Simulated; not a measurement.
# SiHClF: results and run times by method

SiHClF has 4 atoms, and is taken here with a charge of +1 and with spin multiplicity 1. A run at the CCSD(T)/def2-TZVPP level (129 basis functions) needed 7.5 s, on 2 threads of an Arm Neoverse V2. Every run below took under ten seconds.

Neighbour distances: Si–Cl 2.13 Å, Cl–F 1.62 Å, Si–H 1.51 Å. Single points, run with an electronic-structure code. Settings: def2-TZVPP (129 functions). Each run used 2 threads of an Arm Neoverse V2.
- PBE-D4: 0.75 s; energy −849.34544 hartree
- r²SCAN-D4: 1.8 s; energy −849.65826 hartree
- B3LYP-D4: 0.95 s; energy −849.79721 hartree
- PBE0-D4: 1.1 s; energy −849.38846 hartree, HOMO–LUMO gap 4.74 eV
- ωB97M-V: 3.6 s; energy −849.69050 hartree
- CCSD(T) (11 frozen orbitals): 7.5 s; energy −848.66586 hartree, correlation energy −0.59710 hartree

With matching settings and hardware, ωB97M-V took about 2.1 times as long as r²SCAN-D4, and CCSD(T) about 4.3 times. No ratio to r²SCAN-D4 is drawn for B3LYP-D4, because of a very short run.

The CCSD(T) run was launched with `dft run in.yaml --threads 2 --pin off --events-out ev --progress --plain --max-ram 4352MiB`.

Times are wall-clock times, each measured once on a shared host, where other jobs can slow it. The program was a development build of December 2026, and later builds may differ in speed. Unless noted, its times include a search for a lower state from other starts. Results belong to these settings; their convergence is not shown here.
